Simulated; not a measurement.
What LDA and CCSD(T) cost for AlBSi2H8O

AlBSi2H8O (SMILES [AlH2][B]([SiH3])O[SiH3]) has 13 atoms, and is taken here as neutral and with spin multiplicity 1. A run at the CCSD(T)/def2-TZVPP level (300 basis functions) finished in 2.6 min, on 4 threads of an Intel Xeon 6975P-C (Granite Rapids). Every run below took under five minutes.

Neighbour distances include: Si–O 1.65 Å, B–Si 2.03 Å, Al–B 2.17 Å, B–O 1.37 Å. Single points, run with an electronic-structure code. Each one ran with 4 threads of an Intel Xeon 6975P-C (Granite Rapids).

Method        Basis                       Energy (hartree)  Correlation energy (hartree)  HOMO–LUMO gap (eV)  Dipole (D)  Wall time  Notes
LDA           def2-TZVPP (300 functions)  −922.11967        –                             2.68                –           1.4 s
revPBE-D4     def2-TZVPP (300 functions)  −926.20166        –                             2.82                –           1.9 s
B97M-V        def2-TZVPP (300 functions)  −926.17362        –                             3.13                –           4.9 s
r²SCAN-D4     def2-TZVPP (300 functions)  −926.24686        –                             3.17                2.39        3.1 s      also forces
CAM-B3LYP-D4  def2-TZVPP (300 functions)  −926.36858        –                             7.23                –           3.5 s
HSE06-D4      def2-TZVPP (300 functions)  −925.88311        –                             4.01                –           2.9 s
PBE0-D4       def2-TZVPP (300 functions)  −925.90911        –                             4.79                –           2.7 s
PBE-QIDH      def2-TZVPP (300 functions)  −925.62702        –                             –                   –           5.5 s      17 frozen orbitals
MP2           def2-QZVPP (564 functions)  −924.83491        −0.71501                      –                   –           20 s       17 frozen orbitals
RPA@PBE       def2-TZVPP (300 functions)  −925.24704        −1.23458                      –                   –           4.0 s      17 frozen orbitals
CCSD(T)       def2-TZVPP (300 functions)  −924.85167        −0.76221                      –                   –           2.6 min    17 frozen orbitals

At the same numerical settings on the same kind of machine, PBE-QIDH/def2-TZVPP took about 4.1 times as long as LDA/def2-TZVPP, RPA@PBE/def2-TZVPP about 2.9 times and CCSD(T)/def2-TZVPP about 120 times. No ratio to LDA/def2-TZVPP is drawn for r²SCAN-D4/def2-TZVPP or MP2/def2-QZVPP, since the runs differ in settings.

Each time is the wall time of a single run on a shared host, where other jobs can slow it. The program was a development build of December 2026, and later builds may differ in speed. Unless noted, its times include a search for a lower state from other starts. Results belong to these settings; their convergence is not shown here.
